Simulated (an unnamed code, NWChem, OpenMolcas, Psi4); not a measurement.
# CH3ClSi at 12 levels of theory: results, times and hardware

CH3ClSi has 6 atoms, and is taken here as neutral and with spin multiplicity 1. A run at the MP2/pcseg-2 level (140 basis functions) finished in Psi4, on 1 thread of an Intel Xeon 6975P-C (Granite Rapids).

Neighbour distances: Si–Cl 2.10 Å, Si–C 1.90 Å, C–H 1.10 to 1.11 Å. Single points, run with the unnamed code. Settings: def2-SVP (65 functions). Each one ran with 1 thread of an Arm Neoverse V1.

| Method | Energy (hartree) | Correlation energy (hartree) | Wall time | Notes |
| --- | --- | --- | --- | --- |
| PBE | −788.94815 | – | 1.1 s |  |
| SVWN5 | −786.32189 | – | 0.64 s |  |
| r²SCAN | −789.26042 | – | 2.7 s |  |
| HF | −787.79009 | – | 0.42 s |  |
| B3LYP | −789.37920 | – | 1.6 s |  |
| PBE0-D4 | −789.02512 | – | 1.4 s |  |
| ωB97M-V | −789.28076 | – | 6.9 s |  |
| B2PLYP | −789.01949 | – | 2.2 s | 11 frozen orbitals |
| MP2 | −788.14627 | −0.35618 | 0.66 s | 11 frozen orbitals |
| CCSD(T) | −788.19951 | −0.40942 | 1.4 s | 11 frozen orbitals |

With matching settings and hardware, ωB97M-V took about 2.6 times as long as r²SCAN, and B2PLYP about 0.85 times. A ratio under one can come from fewer iterations or a quieter host. No ratio to r²SCAN is drawn for B3LYP, MP2 or CCSD(T), because of different settings or a very short run. MP2 gives 87 % of the correlation energy of CCSD(T).

Another geometry was used too. Neighbour distances: Si–Cl 2.09 Å, Si–C 1.89 Å, C–H 1.09 to 1.10 Å. Single points, computed with Psi4 1.11.

| Method | Basis | Energy (hartree) | Correlation energy (hartree) | HOMO–LUMO gap (eV) | Dipole (D) | Hardware | Notes |
| --- | --- | --- | --- | --- | --- | --- | --- |
| PBE | 6-311+G** (100 functions) | −789.24577 | – | 2.24 | 1.89 | 1 thread, Intel Xeon Platinum 8581C (Emerald Rapids) | also forces |
| PBE0 | pcseg-2 (140 functions) | −789.33787 | – | 4.15 | 1.89 | 1 thread, AMD EPYC 7R43 (Zen 3) |  |
| MP2 | pcseg-2 (140 functions) | −788.53956 | −0.44881 | – | – | 1 thread, Intel Xeon 6975P-C (Granite Rapids) | 11 frozen orbitals |
| CCSD(T) | 6-31G* (59 functions) | −788.40298 | −0.38160 | – | – | 1 thread, Intel Xeon Platinum 8581C (Emerald Rapids) | 11 frozen orbitals; density fitting; density fitting for correlation; Cartesian functions |

No ratio to PBE/6-311+G** is drawn for PBE0/pcseg-2, MP2/pcseg-2 or CCSD(T)/6-31G*, since the runs differ in hardware or settings.

The geometry is the same as just above. Single points, run with NWChem 7.3.0.

| Method | Basis | Energy (hartree) | Correlation energy (hartree) | Dipole (D) | Hardware | Notes |
| --- | --- | --- | --- | --- | --- | --- |
| BP86 | 6-311++G(3df,3pd) (187 functions) | −789.72491 | – | 1.72 | 1 thread, Intel Xeon Platinum 8559C (Emerald Rapids) | also forces |
| B3LYP | pcseg-2 | −789.70633 | – | – | 1 thread, Intel Xeon Platinum 8559C (Emerald Rapids) |  |
| MP2 | STO-3G (26 functions) | −779.44517 | −0.08503 | – | 1 thread, AMD EPYC 7R43 (Zen 3) | 11 frozen orbitals |

No ratio to BP86/6-311++G(3df,3pd) is drawn for B3LYP/pcseg-2 or MP2/STO-3G, since the runs differ in hardware or settings.

The geometry is the same as just above. Single points, computed with OpenMolcas 26.06. Hardware for each run: 1 thread of an Arm Neoverse V1.

| Method | Basis | Energy (hartree) | Correlation energy (hartree) | HOMO–LUMO gap (eV) | Dipole (D) | Notes |
| --- | --- | --- | --- | --- | --- | --- |
| PBE | 6-311+G** (100 functions) | −789.24576 | – | 2.24 | 1.89 | also forces |
| HF | def2-SVP (65 functions) | −787.79020 | – | 9.89 | 1.91 | also forces |
| B3LYP | def2-SVP (65 functions) | −789.37881 | – | 3.80 | 1.61 | also forces |
| MP2 | pcseg-2 (140 functions) | −788.53956 | −0.44881 | – | – | 11 frozen orbitals |

The MP2/pcseg-2 (Psi4) run was launched with `python run.py`.

Each time is the wall time of a single run on a shared host, where other jobs can slow it. The times of the unnamed code are those of a development build of December 2026. Unless noted, its times include a search for a lower state from other starts. Results belong to these settings; their convergence is not shown here.
